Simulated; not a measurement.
# Timings for CH3BClLiSi: HF and r²SCAN

CH3BClLiSi has 8 atoms, and is taken here as neutral and with spin multiplicity 1. A run at the r²SCAN-D4/def2-SVP level (88 basis functions) needed 6.3 s, on 1 thread of an AMD EPYC (Zen 3). Every run below took under ten seconds.

Neighbour distances include: Si–C 1.78 Å, Li–Cl 2.03 Å, Li–Si 2.58 Å, B–C 1.52 Å. Single points, run with an electronic-structure code. Each run used 1 thread of an AMD EPYC (Zen 3).

| Method | Basis | Energy (hartree) | Wall time | Notes |
| --- | --- | --- | --- | --- |
| r²SCAN-D4 | def2-SVP (88 functions) | −821.56844 | 6.3 s | no search from other starts |
| HF | STO-3G (36 functions) | −811.04835 | 0.95 s |  |

No ratio is drawn from the two times, since the runs differ in settings.

The r²SCAN-D4/def2-SVP run was launched with `dft run input.yaml --threads 1 --pin off --max-ram 2610MiB --events-out events.jsonl --progress --plain --runs-dir runs`.

Times are wall-clock times, each measured once on a host shared with other jobs, which makes it rough. The times of the program are those of a development build of December 2026. Unless noted, its times include a search for a lower state from other starts. The results hold for the settings shown, and need not be converged.
